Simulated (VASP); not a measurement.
# What PBE and HSE06 cost for SnSb

The system is a crystal of composition SnSb. A run at the HSE06 level (2 atoms, 5×5×5 k mesh) needed 16 min in VASP, with 1 MPI rank on an Intel Xeon Platinum 8375C (Ice Lake).

Cell: 2 atoms, space group F-43m, edges of 4.892 Å, angles of 60°, 41.39 Å³ per atom. Single points, run with VASP 6.6.1. Settings: no spin polarisation.
- PBE (plane waves to 450 eV with PAW (Sb_d_GW, Sn_d_GW); 4×4×4 mesh; also fields on a grid): 14 s with 1 MPI rank on an Intel Xeon Platinum 8488C (Sapphire Rapids); no gap, pressure −0.6 GPa
- r²SCAN (plane waves to 520 eV with PAW (Sb, Sn_d); 10×10×10 mesh; also fields on a grid): 1.8 min with 1 MPI rank on an Intel Xeon Platinum 8488C (Sapphire Rapids); no gap, pressure −1.0 GPa
- HSE06 (plane waves to 400 eV with PAW (Sb, Sn_d); 5×5×5 mesh): 16 min with 1 MPI rank on an Intel Xeon Platinum 8375C (Ice Lake); no gap, pressure −1.5 GPa

No ratio to PBE is drawn for r²SCAN or HSE06, since the runs differ in hardware or settings. The times of r²SCAN and HSE06 include a first step with PBE, which took 32 s and 8.3 s.

Each step of the HSE06 run was launched with `mpirun -np 1 vasp_std > vasp.out`.

Each time is the wall time of a single run on a host shared with other jobs, which makes it rough. The results hold for the settings shown, and need not be converged.
